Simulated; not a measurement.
# C3H4BLi at 2 levels of theory: results, times and hardware

C3H4BLi (SMILES [Li][C]1=C(C)B1) has 9 atoms, and is taken here as neutral and with spin multiplicity 1. A run at the r²SCAN-D4/def2-SVP level (85 basis functions) needed 5.1 s, on 2 threads of an AMD EPYC (Zen 3). Every run below took under ten seconds.

Neighbour distances include: C–C 1.38 to 1.48 Å, B–C 1.47 to 1.52 Å, Li–C 1.88 Å, C–H 1.09 to 1.10 Å. Single points, run with an electronic-structure code. Each one ran with 2 threads of an AMD EPYC (Zen 3).
- r²SCAN-D4 (def2-SVP, 85 functions; no search from other starts): 5.1 s; energy −148.81727 hartree
- HF (STO-3G, 29 functions): 0.80 s; energy −146.16563 hartree

No ratio is drawn from the two times, since the runs differ in settings.

The r²SCAN-D4/def2-SVP run was launched with `dft run input.yaml --threads 2 --pin off --max-ram 4350MiB --events-out events.jsonl --progress --plain --runs-dir runs`.

Each time is the wall time of a single run on a host shared with other jobs, which makes it rough. The program was a development build of December 2026, and later builds may differ in speed. Unless noted, its times include a search for a lower state from other starts. The results hold for the settings shown, and need not be converged.
